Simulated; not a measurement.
CH2Al2ClF: results and run times by method

CH2Al2ClF (SMILES [F][Al]([Cl])[CH2][Al]) has 7 atoms, and is taken here as neutral and with spin multiplicity 1. A run at the CCSD(T)/def2-SVP level (92 basis functions) took 13 s, on 1 thread of an Intel Xeon at 2.5 GHz (Skylake/Cascade Lake).

Neighbour distances: Al–Cl 2.12 Å, Al–F 1.66 Å, Al–C 1.92 to 2.01 Å, C–H 1.10 Å. Single points, run with an electronic-structure code. Each one ran with 1 thread of an Intel Xeon at 2.5 GHz (Skylake/Cascade Lake).

Method   Basis                       Energy (hartree)  Correlation energy (hartree)  HOMO–LUMO gap (eV)  Dipole (D)  Wall time  Notes
PBE0     def2-TZVPD (227 functions)  −1083.91646       –                             4.31                2.75        26 s       also forces
MP2      def2-TZVPP (216 functions)  −1082.77885       −0.73665                      –                   –           19 s       17 frozen orbitals
CCSD(T)  def2-SVP (92 functions)     −1082.15692       −0.61362                      –                   –           13 s       17 frozen orbitals

No ratio to PBE0/def2-TZVPD is drawn for MP2/def2-TZVPP or CCSD(T)/def2-SVP, since the runs differ in settings.

The CCSD(T)/def2-SVP run was launched with:
    dft run input.yaml --threads 1 --pin off --max-ram 2610MiB --events-out events.jsonl --progress --plain --runs-dir runs

Each time is the wall time of a single run on a shared host, where other jobs can slow it. The program was a development build of December 2026, and later builds may differ in speed. Unless noted, its times include a search for a lower state from other starts. Results belong to these settings; their convergence is not shown here.
